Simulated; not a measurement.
# Timings for C4H6ClF3: r²SCAN, CCSD(T) and more

C4H6ClF3 (SMILES CC(Cl)CC(F)(F)F) has 14 atoms, and is taken here as neutral and with spin multiplicity 1. A run at the CCSD(T)/def2-SVP level (146 basis functions) finished in 82 s, on 2 threads of an Arm Neoverse V1. Every run below took under five minutes.

Neighbour distances: C–Cl 1.82 Å, C–F 1.34 to 1.35 Å, C–C 1.51 to 1.53 Å, C–H 1.10 Å. Single points, computed with an electronic-structure code. Each one ran with 2 threads of an Arm Neoverse V1.
- MP2 (def2-TZVPP, 343 functions; 12 frozen orbitals): 17 s; energy −914.61908 hartree, correlation energy −1.60938 hartree
- CCSD(T) (def2-SVP, 146 functions; 12 frozen orbitals): 82 s; energy −913.63645 hartree, correlation energy −1.33056 hartree

No ratio is drawn from the two times, since the runs differ in settings.

Another geometry was used too. Neighbour distances: C–Cl 1.80 Å, C–F 1.33 to 1.35 Å, C–C 1.52 to 1.53 Å, C–H 1.09 Å. Single point, computed with an electronic-structure code. Settings: def2-SVP (146 functions); no search from other starts. r²SCAN-D4 took 3.9 s on 2 threads of an Arm Neoverse V1. Result: energy −915.05643 hartree, HOMO–LUMO gap 7.46 eV.

The CCSD(T)/def2-SVP run was launched with `dft run input.yaml --threads 2 --pin off --max-ram 5220MiB --events-out events.jsonl --progress --plain --runs-dir runs`.

Each time is the wall time of a single run on a host shared with other jobs, which makes it rough. The times of the program are those of a development build of December 2026. Unless noted, its times include a search for a lower state from other starts. Results belong to these settings; their convergence is not shown here.
